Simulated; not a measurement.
# What PBE and CCSD(T) cost for B4H6

B4H6 has 10 atoms, and is taken here as neutral and with spin multiplicity 1. A run at the CCSD(T)/def2-TZVPP level (208 basis functions) finished in 23 s, on 2 threads of an Arm Neoverse V2. Every run below took under a minute.

Neighbour distances: B–B 1.62 to 1.74 Å, B–H 1.19 to 1.28 Å. Single points, run with an electronic-structure code. Settings: def2-TZVPP (208 functions). Hardware for each run: 2 threads of an Arm Neoverse V2.

| Method | Energy (hartree) | Correlation energy (hartree) | HOMO–LUMO gap (eV) | Wall time | Notes |
| --- | --- | --- | --- | --- | --- |
| PBE-D4 | −102.81211 | – | – | 2.3 s |  |
| r²SCAN-D4 | −102.91399 | – | – | 4.5 s |  |
| B3LYP-D4 | −103.00615 | – | – | 2.8 s |  |
| PBE0-D4 | −102.84167 | – | 5.88 | 2.6 s |  |
| ωB97M-V | −102.90709 | – | – | 10 s |  |
| CCSD(T) | −102.68834 | −0.53114 | – | 23 s | 4 frozen orbitals |

At the same numerical settings on the same kind of machine, r²SCAN-D4 took about 2.0 times as long as PBE-D4, ωB97M-V about 4.4 times and CCSD(T) about 10 times.

The CCSD(T) run was launched with `dft run in.yaml --threads 2 --pin off --events-out ev --progress --plain --max-ram 4352MiB`.

Each time is the wall time of a single run on a host shared with other jobs, which makes it rough. The program was a development build of December 2026, and later builds may differ in speed. Unless noted, its times include a search for a lower state from other starts. Results belong to these settings; their convergence is not shown here.
